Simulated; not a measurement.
# What r²SCAN and HSE06 cost for Si18N24O

The system is a supercell of composition Si18N24O with a charge of −1 per cell. A run at the HSE06 level (43 atoms, 1×1×1 shifted k mesh) took 78 s, on 7 threads of an Arm Neoverse V2.

Cell: 43 atoms, edges of 7.625, 7.625 and 8.731 Å, angles of 90°, 90° and 120°, 10.22 Å³ per atom. Single points with forces, populations and analysis of states, computed with an electronic-structure code. Settings: a 1×1×1 shifted k mesh; spin-polarised; symmetry off. Each run used 7 threads of an Arm Neoverse V2.
- r²SCAN (plane waves to 500 eV with PAW): 25 s; gap 2.37 eV, largest force 0.286 eV/Å, net moment 1.00 μB
- HSE06 (plane waves to 420 eV with PAW): 78 s; gap 3.75 eV, largest force 0.367 eV/Å, net moment 1.00 μB

No cost ratio is given, since the runs differ in settings.

The HSE06 run was launched with `dft run in.yaml --threads 7 --pin off --max-ram 13300MiB --runs-dir r --events-out ev --progress --plain`.

Each time is the wall time of a single run on a shared host, where other jobs can slow it. The times of the program are those of a development build of December 2026. With spin, its times can include a search for a lower state. Gaps lie between the cell's highest filled and lowest empty level on the k mesh. The 1×1×1 mesh is coarse, and a denser one would cost more. The results hold for the settings shown, and need not be converged.
